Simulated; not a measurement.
# How long does r²SCAN take for CH7BGaN?

CH7BGaN (SMILES [BH3-][Ga+][NH]C) has 11 atoms, and is taken here as neutral and with spin multiplicity 1. A run at the r²SCAN-D4/def2-SVP level (109 basis functions) finished in 1.0 s, on 2 threads of an Intel Xeon 6975P-C (Granite Rapids). Every run below took under ten seconds.

Neighbour distances include: Ga–N 1.89 Å, Ga–B 2.22 Å, C–N 1.46 Å, N–H 1.02 Å. Single points, computed with an electronic-structure code. Each run used 2 threads of an Intel Xeon 6975P-C (Granite Rapids).

| Method | Basis | Energy (hartree) | HOMO–LUMO gap (eV) | Wall time | Notes |
| --- | --- | --- | --- | --- | --- |
| r²SCAN-D4 | def2-SVP (109 functions) | −2046.32562 | 3.93 | 1.0 s | no search from other starts |
| HF | STO-3G (40 functions) | −2020.42161 | – | 0.22 s |  |

No ratio is drawn from the two times, since the runs differ in settings.

The r²SCAN-D4/def2-SVP run was launched with `dft run input.yaml --threads 2 --pin off --max-ram 4350MiB --events-out events.jsonl --progress --plain --runs-dir runs`.

Times are wall-clock times, each measured once on a shared host, where other jobs can slow it. The times of the program are those of a development build of December 2026. Unless noted, its times include a search for a lower state from other starts. Results belong to these settings; their convergence is not shown here.
